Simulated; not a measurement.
# Timings for C4H8B2Si: r²SCAN, CCSD(T) and more

C4H8B2Si (SMILES BC1=CBC([SiH3])=C1) has 15 atoms, and is taken here as neutral and with spin multiplicity 1. A run at the CCSD(T)/def2-SVP level (142 basis functions) took 87 s, on 2 threads of an Intel Xeon at 2.5 GHz (Skylake/Cascade Lake). Every run below took under five minutes.

Neighbour distances include: Si–C 1.87 Å, C–C 1.37 to 1.53 Å, B–C 1.55 to 1.61 Å, Si–H 1.51 Å. Single points, run with an electronic-structure code. Each run used 2 threads of an Intel Xeon at 2.5 GHz (Skylake/Cascade Lake).

| Method | Basis | Energy (hartree) | Correlation energy (hartree) | Wall time | Notes |
| --- | --- | --- | --- | --- | --- |
| MP2 | def2-TZVPP (340 functions) | −495.37595 | −0.93378 | 62 s | 11 frozen orbitals |
| CCSD(T) | def2-SVP (142 functions) | −494.99699 | −0.87666 | 87 s | 11 frozen orbitals |

No ratio is drawn from the two times, since the runs differ in settings.

Another geometry was used too. Neighbour distances include: Si–C 1.87 Å, C–C 1.34 to 1.50 Å, B–C 1.54 to 1.57 Å, Si–H 1.47 Å. Single point, run with an electronic-structure code. Settings: def2-SVP (142 functions); no search from other starts. r²SCAN-D4 took 10 s on 2 threads of an Intel Xeon at 2.5 GHz (Skylake/Cascade Lake). Result: energy −495.93203 hartree, HOMO–LUMO gap 1.75 eV.

The CCSD(T)/def2-SVP run was launched with `dft run input.yaml --threads 2 --pin off --max-ram 5220MiB --events-out events.jsonl --progress --plain --runs-dir runs`.

Times are wall-clock times, each measured once on a shared host, where other jobs can slow it. The program was a development build of December 2026, and later builds may differ in speed. Unless noted, its times include a search for a lower state from other starts. Results belong to these settings; their convergence is not shown here.
